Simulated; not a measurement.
The cost of calculations on RuAsTe

The system is a crystal of composition RuAsTe. A relaxation of cell and atoms at the r²SCAN+rVV10 level (6 atoms, 6×6×4 k mesh) needed 86 s, on 2 threads of an Arm Neoverse V1. Every run below took under five minutes.

Starting cell: 6 atoms, space group P4/nmm, edges of 4.253, 4.253 and 7.095 Å, angles of 90°, 21.39 Å³ per atom. Relaxation of cell and atoms, run with an electronic-structure code. Settings: plane waves to 500 eV with PAW; a 6×6×4 k mesh; no spin polarisation. r²SCAN+rVV10 took 86 s on 2 threads of an Arm Neoverse V1. Result: relaxed volume 21.74 Å³/atom, no gap.

Starting cell: 6 atoms, space group P1, edges of 3.983, 3.938 and 6.949 Å, angles of 90.7°, 89.2° and 90.4°, 18.16 Å³ per atom. Relaxation of cell and atoms, run with an electronic-structure code. Settings: plane waves to 420 eV with PAW; a 4×4×4 k mesh; no spin polarisation. PBEsol took 68 s on 2 threads of an AMD EPYC 9R45 (Zen 5). Result: relaxed volume 19.51 Å³/atom, no gap.

The r²SCAN+rVV10 run was launched with:
    dft run input.yaml --threads 2 --pin off --max-ram 2211MiB --backend cpu --events-out ev --progress --plain --runs-dir out

Each time is the wall time of a single run on a host shared with other jobs, which makes it rough. The program was a development build of December 2026, and later builds may differ in speed. Results belong to these settings; their convergence is not shown here.
